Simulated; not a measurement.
Ga3H2 at 11 levels of theory: results, times and hardware

Ga3H2 has 5 atoms, and is taken here as neutral and with spin multiplicity 2. A run at the CCSD(T)/def2-SVP level (106 basis functions) took 19 s, on 4 threads of an Arm Neoverse V2, building on an earlier run. Every run below took under a minute.

Neighbour distances: Ga–Ga 2.43 to 2.72 Å, Ga–H 1.59 Å. Single points, computed with an electronic-structure code. Settings: unrestricted; no search from other starts; started from an earlier run. Each one ran with 4 threads of an Arm Neoverse V2.

Method      Basis                      Energy (hartree)  Correlation energy (hartree)  Dipole (D)  Wall time  Notes
LDA         def2-TZVP (156 functions)  −5766.65400       –                             –           1.1 s
PBE-D4      def2-TZVP (156 functions)  −5774.87570       –                             –           2.5 s
r²SCAN-D4   def2-TZVP (156 functions)  −5775.70924       –                             0.13        7.5 s      also forces
HF          def2-TZVP (156 functions)  −5770.87318       –                             –           3.6 s
B3LYP-D4    def2-TZVP (156 functions)  −5775.90258       –                             –           4.2 s
PBE0-D4     def2-TZVP (156 functions)  −5774.98404       –                             –           4.6 s
r²SCAN0-D4  def2-TZVP (156 functions)  −5775.62643       –                             –           9.0 s
PBE-QIDH    def2-TZVP (156 functions)  −5773.95158       –                             –           7.5 s      27 frozen orbitals
MP2         def2-TZVP (156 functions)  −5771.52051       −0.64732                      –           4.2 s      27 frozen orbitals
RPA@PBE     def2-TZVP (156 functions)  −5771.79997       −1.00842                      –           3.5 s      27 frozen orbitals
CCSD(T)     def2-SVP (106 functions)   −5770.76337       −0.63784                      –           19 s       27 frozen orbitals

No ratio to PBE-D4/def2-TZVP is drawn for the higher levels, because of different settings or a start from an earlier run.

The CCSD(T)/def2-SVP run was launched with:
    dft run in.yaml --threads 4 --pin off --events-out ev --progress --plain --max-ram 3916MiB

Each time is the wall time of a single run on a shared host, where other jobs can slow it. The program was a development build of December 2026, and later builds may differ in speed. Results belong to these settings; their convergence is not shown here.
